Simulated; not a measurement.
# What HF and r²SCAN cost for C2H3SbSi

C2H3SbSi (SMILES C=[C]1[SiH]=[Sb]1) has 7 atoms, and is taken here as neutral and with spin multiplicity 1. A run at the r²SCAN-D4/def2-SVP level (87 basis functions) took 2.3 s, on 1 thread of an Intel Xeon Platinum 8259CL (Cascade Lake).

Neighbour distances include: Si–Sb 2.45 Å, C–Sb 2.20 Å, Si–C 1.83 Å, C–C 1.32 Å. Single points, run with an electronic-structure code. Each run used 1 thread of an Intel Xeon Platinum 8259CL (Cascade Lake).
- r²SCAN-D4 (def2-SVP, 87 functions; no search from other starts; core potential): 2.3 s; energy −607.53125 hartree, HOMO–LUMO gap 1.68 eV
- HF (STO-3G, 49 functions): 0.97 s; energy −6613.36691 hartree

No cost ratio is given, since the runs differ in settings.

The r²SCAN-D4/def2-SVP run was launched with `dft run input.yaml --threads 1 --pin off --max-ram 2610MiB --events-out events.jsonl --progress --plain --runs-dir runs`.

Each time is the wall time of a single run on a shared host, where other jobs can slow it. The program was a development build of December 2026, and later builds may differ in speed. Unless noted, its times include a search for a lower state from other starts. The results hold for the settings shown, and need not be converged.
